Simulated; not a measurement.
# Timings for C3H5FGeN2: r²SCAN, CCSD(T) and more

C3H5FGeN2 (SMILES Fc1nc[nH][c]1[GeH3]) has 12 atoms, and is taken here as neutral and with spin multiplicity 1. A run at the CCSD(T)/def2-SVP level (141 basis functions) finished in 24 s, on 2 threads of an Intel Xeon 6975P-C (Granite Rapids). Every run below took under a minute.

Neighbour distances include: Ge–C 1.94 Å, C–F 1.33 Å, C–N 1.33 to 1.39 Å, C–C 1.39 Å. Single points, computed with an electronic-structure code. Each one ran with 2 threads of an Intel Xeon 6975P-C (Granite Rapids).
- MP2 (def2-TZVPP, 304 functions; 15 frozen orbitals): 12 s; energy −2401.70015 hartree, correlation energy −1.38033 hartree
- CCSD(T) (def2-SVP, 141 functions; 15 frozen orbitals): 24 s; energy −2400.87800 hartree, correlation energy −1.19929 hartree

No cost ratio is given, since the runs differ in settings.

Another geometry was used too. Neighbour distances include: Ge–C 1.92 Å, C–F 1.33 Å, C–N 1.31 to 1.38 Å, C–C 1.37 Å. Single point, run with an electronic-structure code. Settings: def2-SVP (141 functions); no search from other starts. r²SCAN-D4 took 2.2 s on 2 threads of an Intel Xeon 6975P-C (Granite Rapids). Result: energy −2402.98308 hartree, HOMO–LUMO gap 5.18 eV.

The CCSD(T)/def2-SVP run was launched with `dft run input.yaml --threads 2 --pin off --max-ram 5220MiB --events-out events.jsonl --progress --plain --runs-dir runs`.

Times are wall-clock times, each measured once on a host shared with other jobs, which makes it rough. The program was a development build of December 2026, and later builds may differ in speed. Unless noted, its times include a search for a lower state from other starts. The results hold for the settings shown, and need not be converged.
